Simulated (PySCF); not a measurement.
# C2H6O3S2: results and run times by method

C2H6O3S2 (SMILES CSCS(=O)(=O)O) has 13 atoms, and is taken here as neutral and with spin multiplicity 1. An NMR calculation at the PBE0/pcSseg-1 level (163 basis functions) needed 22 s in PySCF, on 1 thread of an Arm Neoverse V2. Every run below took under a minute.

Neighbour distances: S–O 1.43 to 1.62 Å, C–S 1.79 to 1.81 Å, O–H 0.96 Å, C–H 1.08 to 1.09 Å. NMR calculations with field gradients, computed with PySCF 2.14.0 (with in-house routines). Settings: density fitting. Each one ran with 1 thread of an Arm Neoverse V2.
- OLYP (6-31++G**, 170 functions; also a triplet excitation): 32 s; mean C shielding 154.2 ppm, mean H shielding 28.54 ppm, HOMO–LUMO gap 4.32 eV
- PBE0 (pcSseg-1, 163 functions; also fields on a grid): 22 s; mean C shielding 145.2 ppm, mean H shielding 28.44 ppm, HOMO–LUMO gap 7.29 eV

No ratio is drawn from the two times, since the runs differ in settings.

Times are wall-clock times, each measured once on a shared host, where other jobs can slow it. The results hold for the settings shown, and need not be converged.
